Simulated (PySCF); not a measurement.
# How long does B3LYP take for B2GeH3Cl3?

B2GeH3Cl3 (SMILES [BH2][GeH]([Cl])[B](Cl)Cl) has 9 atoms, and is taken here as neutral and with spin multiplicity 1. An NMR calculation at the B3LYP/pcSseg-1 level (162 basis functions) finished in 19 s in PySCF, on 1 thread of an Arm Neoverse V1. Every run below took under a minute.

Neighbour distances include: Ge–Cl 2.18 Å, B–Ge 2.05 to 2.07 Å, B–Cl 1.74 to 1.75 Å, Ge–H 1.54 Å. NMR calculations, computed with PySCF 2.14.0 (with in-house routines). Settings: pcSseg-1 (162 functions); density fitting. Each one ran with 1 thread of an Arm Neoverse V1.

| Method | Mean H shielding (ppm) | HOMO–LUMO gap (eV) | Wall time |
| --- | --- | --- | --- |
| B97-D | 22.78 | 3.09 | 23 s |
| PBE | 22.05 | 2.91 | 24 s |
| B3LYP | 22.66 | 4.65 | 19 s |
| LC-ωPBE | 22.49 | 9.96 | 33 s |
| PBE0 | 22.35 | 5.07 | 19 s |

At the same numerical settings on the same kind of machine, PBE0 took about 0.79 times as long as PBE. A ratio under one can come from fewer iterations or a quieter host.

Each time is the wall time of a single run on a host shared with other jobs, which makes it rough. The results hold for the settings shown, and need not be converged.
